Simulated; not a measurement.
# What r²SCAN and PBE0 cost for CH7HfNO3

CH7HfNO3 has 13 atoms, and is taken here as neutral and with spin multiplicity 1. A geometry optimisation at the PBE0-D4/def2-TZVP level (237 basis functions) needed 2.8 min, on 4 threads of an Arm Neoverse V2.

Neighbour distances at the start include: Hf–O 1.87 to 1.88 Å, Hf–N 2.00 Å, Hf–C 2.79 Å, C–N 1.47 Å. Geometry optimisation, run with an electronic-structure code. Settings: def2-TZVP (237 functions); core potential. PBE0-D4 took 2.8 min on 4 threads of an Arm Neoverse V2. Result: energy −370.77365 hartree, dipole 0.58 D.

Another geometry was used too. Neighbour distances include: Hf–O 1.87 to 1.88 Å, Hf–N 2.00 Å, Hf–C 2.80 Å, C–N 1.47 Å. Single point, computed with an electronic-structure code. Settings: def2-SVP (137 functions); no search from other starts; core potential. r²SCAN-D4 took 5.4 s on 2 threads of an Intel Xeon Platinum 8259CL (Cascade Lake). Result: energy −370.54578 hartree, HOMO–LUMO gap 4.87 eV.

The PBE0-D4/def2-TZVP run was launched with `dft run in.yaml --threads 4 --pin off --events-out ev --progress --plain --max-ram 11315MiB`.

Each time is the wall time of a single run on a host shared with other jobs, which makes it rough. The program was a development build of December 2026, and later builds may differ in speed. Unless noted, its times include a search for a lower state from other starts. Results belong to these settings; their convergence is not shown here.
